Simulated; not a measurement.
# Timings for C2H4BClF: r²SCAN, CCSD(T) and more

C2H4BClF (SMILES [CH2+]CB(F)Cl) has 9 atoms, and is taken here with a charge of +1 and with spin multiplicity 1. A run at the CCSD(T)/def2-SVP level (94 basis functions) took 10 s, on 2 threads of an Intel Xeon at 2.5 GHz (Skylake/Cascade Lake).

Neighbour distances include: B–Cl 1.70 Å, B–F 1.30 Å, C–C 1.38 Å, B–C 1.82 Å. Single points, run with an electronic-structure code. Each one ran with 2 threads of an Intel Xeon at 2.5 GHz (Skylake/Cascade Lake).

| Method | Basis | Energy (hartree) | Correlation energy (hartree) | HOMO–LUMO gap (eV) | Wall time | Notes |
| --- | --- | --- | --- | --- | --- | --- |
| PBE0 | def2-TZVPD (233 functions) | −662.98664 | – | 5.75 | 13 s | also forces |
| MP2 | def2-TZVPP (222 functions) | −662.41275 | −0.84622 | – | 9.3 s | 9 frozen orbitals |
| CCSD(T) | def2-SVP (94 functions) | −661.89422 | −0.72618 | – | 10 s | 9 frozen orbitals |

No ratio to PBE0/def2-TZVPD is drawn for MP2/def2-TZVPP or CCSD(T)/def2-SVP, since the runs differ in settings.

Another geometry was used too. Neighbour distances include: B–Cl 1.64 Å, B–F 1.29 Å, C–C 1.38 Å, B–C 1.79 Å. Single point, computed with an electronic-structure code. Settings: def2-SVP (94 functions); no search from other starts. r²SCAN-D4 took 3.9 s on 2 threads of an Intel Xeon at 2.5 GHz (Skylake/Cascade Lake). Result: energy −662.83452 hartree.

The CCSD(T)/def2-SVP run was launched with `dft run input.yaml --threads 2 --pin off --max-ram 4350MiB --events-out events.jsonl --progress --plain --runs-dir runs`.

Each time is the wall time of a single run on a host shared with other jobs, which makes it rough. The times of the program are those of a development build of December 2026. Unless noted, its times include a search for a lower state from other starts. Results belong to these settings; their convergence is not shown here.
